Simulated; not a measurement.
How long does CCSD(T) take for AlH4SeO?

AlH4SeO has 7 atoms, and is taken here with a charge of +1 and with spin multiplicity 1. A run at the CCSD(T)/def2-TZVPP level (177 basis functions) took 34 s, on 2 threads of an Intel Xeon Platinum 8488C (Sapphire Rapids).

Neighbour distances: Se–O 1.70 Å, Al–O 1.79 Å, Se–H 1.49 Å, Al–H 1.56 to 1.57 Å. Single points, run with an electronic-structure code. Settings: def2-TZVPP (177 functions). Each run used 2 threads of an Intel Xeon Platinum 8488C (Sapphire Rapids).

Method     Energy (hartree)  Correlation energy (hartree)  HOMO–LUMO gap (eV)  Wall time  Notes
PBE-D4     −2720.78567       –                             –                   1.4 s
r²SCAN-D4  −2721.28711       –                             –                   2.7 s
B3LYP-D4   −2721.43386       –                             –                   2.4 s
PBE0-D4    −2720.88280       –                             5.97                2.2 s
ωB97M-V    −2721.17899       –                             –                   6.5 s
CCSD(T)    −2719.36659       −0.63693                      –                   34 s       15 frozen orbitals

With matching settings and hardware, r²SCAN-D4 took about 1.9 times as long as PBE-D4, ωB97M-V about 4.5 times and CCSD(T) about 23 times.

The CCSD(T) run was launched with:
    dft run in.yaml --threads 2 --pin off --events-out ev --progress --plain --max-ram 4352MiB

Each time is the wall time of a single run on a host shared with other jobs, which makes it rough. The times of the program are those of a development build of December 2026. Unless noted, its times include a search for a lower state from other starts. The results hold for the settings shown, and need not be converged.
